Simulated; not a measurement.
Timings for C2HBF: PBE, CCSD(T) and more

C2HBF has 5 atoms, and is taken here with a charge of +1 and with spin multiplicity 1. A run at the CCSD(T)/def2-TZVPP level (138 basis functions) took 4.1 s, on 2 threads of an Intel Xeon 6975P-C (Granite Rapids).

Neighbour distances: B–F 1.23 Å, C–C 1.32 Å, B–C 1.45 Å, C–H 1.10 Å. Single points, run with an electronic-structure code. Settings: def2-TZVPP (138 functions). Each one ran with 2 threads of an Intel Xeon 6975P-C (Granite Rapids).

Method     Energy (hartree)  Correlation energy (hartree)  HOMO–LUMO gap (eV)  Wall time  Notes
PBE-D4     −200.91181        –                             –                   0.55 s
r²SCAN-D4  −201.03933        –                             –                   1.0 s
B3LYP-D4   −201.15708        –                             –                   0.75 s
PBE0-D4    −200.91734        –                             5.56                0.65 s
ωB97M-V    −201.09481        –                             –                   1.8 s
CCSD(T)    −200.76141        −0.62523                      –                   4.1 s      4 frozen orbitals

With matching settings and hardware, ωB97M-V took about 1.8 times as long as r²SCAN-D4, and CCSD(T) about 4.1 times. No ratio to r²SCAN-D4 is drawn for B3LYP-D4 or PBE0-D4, because of a very short run.

The CCSD(T) run was launched with:
    dft run in.yaml --threads 2 --pin off --events-out ev --progress --plain --max-ram 4352MiB

Times are wall-clock times, each measured once on a host shared with other jobs, which makes it rough. The program was a development build of December 2026, and later builds may differ in speed. Unless noted, its times include a search for a lower state from other starts. Results belong to these settings; their convergence is not shown here.
